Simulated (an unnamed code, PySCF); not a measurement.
# The cost of calculations on C4H7NO

C4H7NO (SMILES CNC=CC=O) has 13 atoms, and is taken here as neutral and with spin multiplicity 1. A run at the CCSD(T)/def2-TZVPP level (284 basis functions) needed 6.9 min in the unnamed code, on 4 threads of an Arm Neoverse V1.

Neighbour distances include: C–O 1.21 Å, C–N 1.34 to 1.44 Å, C–C 1.35 to 1.44 Å, N–H 1.01 Å. Single points, run with the unnamed code. Each run used 4 threads of an Arm Neoverse V1.

| Method | Basis | Energy (hartree) | Correlation energy (hartree) | HOMO–LUMO gap (eV) | Dipole (D) | Wall time | Notes |
| --- | --- | --- | --- | --- | --- | --- | --- |
| LDA | def2-TZVPP (284 functions) | −284.26746 | – | 3.30 | – | 1.6 s |  |
| revPBE-D4 | def2-TZVPP (284 functions) | −286.65284 | – | 3.43 | – | 2.6 s |  |
| B97M-V | def2-TZVPP (284 functions) | −286.67656 | – | 4.15 | – | 11 s |  |
| r²SCAN-D4 | def2-TZVPP (284 functions) | −286.54395 | – | 3.88 | 6.98 | 5.5 s | also forces |
| HSE06-D4 | def2-TZVPP (284 functions) | −286.36034 | – | 4.96 | – | 3.8 s |  |
| PBE0-D4 | def2-TZVPP (284 functions) | −286.37597 | – | 5.72 | – | 3.5 s |  |
| r²SCAN0-D4 | def2-TZVPP (284 functions) | −286.50451 | – | 5.95 | – | 6.0 s |  |
| B2PLYP | def2-TZVPP (284 functions) | −286.46874 | – | – | – | 7.5 s | 6 frozen orbitals |
| MP2 | def2-QZVPP (552 functions) | −286.12205 | −1.16250 | – | – | 44 s | 6 frozen orbitals |
| RPA@PBE | def2-TZVPP (284 functions) | −286.62308 | −1.74442 | – | – | 8.5 s | 6 frozen orbitals |
| CCSD(T) | def2-TZVPP (284 functions) | −286.11700 | −1.17069 | – | – | 6.9 min | 6 frozen orbitals |

With matching settings and hardware, B2PLYP/def2-TZVPP took about 4.8 times as long as LDA/def2-TZVPP, RPA@PBE/def2-TZVPP about 5.5 times and CCSD(T)/def2-TZVPP about 270 times. No ratio to LDA/def2-TZVPP is drawn for r²SCAN-D4/def2-TZVPP or MP2/def2-QZVPP, since the runs differ in settings.

Another geometry was used too. Neighbour distances include: C–O 1.22 Å, C–N 1.34 to 1.44 Å, C–C 1.35 to 1.44 Å, N–H 1.01 Å. NMR calculations, computed with PySCF 2.14.0 (with in-house routines). Settings: pcSseg-1 (137 functions); density fitting. Each run used 1 thread of an Arm Neoverse V2.

| Method | Mean C shielding (ppm) | Mean H shielding (ppm) | HOMO–LUMO gap (eV) |
| --- | --- | --- | --- |
| B97-D | 69.3 | 26.90 | 3.42 |
| PBE0 | 69.1 | 26.74 | 5.55 |

The CCSD(T)/def2-TZVPP run was launched with `dft run in.yaml --threads 4 --pin off --events-out ev --progress --plain --max-ram 10444MiB`.

Each time is the wall time of a single run on a shared host, where other jobs can slow it. The unnamed code was a development build of December 2026, and later builds may differ in speed. Unless noted, its times include a search for a lower state from other starts. The results hold for the settings shown, and need not be converged.
